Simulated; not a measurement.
C3H8O2SSi: results and run times by method

C3H8O2SSi (SMILES O[SiH2]OC1CCS1) has 15 atoms, and is taken here as neutral and with spin multiplicity 1. A run at the r²SCAN-D4/def2-SVP level (146 basis functions) took 1.9 s, on 4 threads of an Arm Neoverse V2.

Neighbour distances include: C–S 1.83 to 1.86 Å, Si–O 1.61 to 1.64 Å, C–O 1.36 Å, C–C 1.53 Å. Single points, run with an electronic-structure code. Each one ran with 4 threads of an Arm Neoverse V2.

Method     Basis                     Energy (hartree)  Wall time  Notes
r²SCAN-D4  def2-SVP (146 functions)  −956.69295        1.9 s      no search from other starts
HF         STO-3G (51 functions)     −943.36721        0.16 s

No cost ratio is given, since the runs differ in settings.

The r²SCAN-D4/def2-SVP run was launched with:
    dft run input.yaml --threads 4 --pin off --max-ram 7830MiB --events-out events.jsonl --progress --plain --runs-dir runs

Times are wall-clock times, each measured once on a shared host, where other jobs can slow it. The program was a development build of December 2026, and later builds may differ in speed. Unless noted, its times include a search for a lower state from other starts. The results hold for the settings shown, and need not be converged.
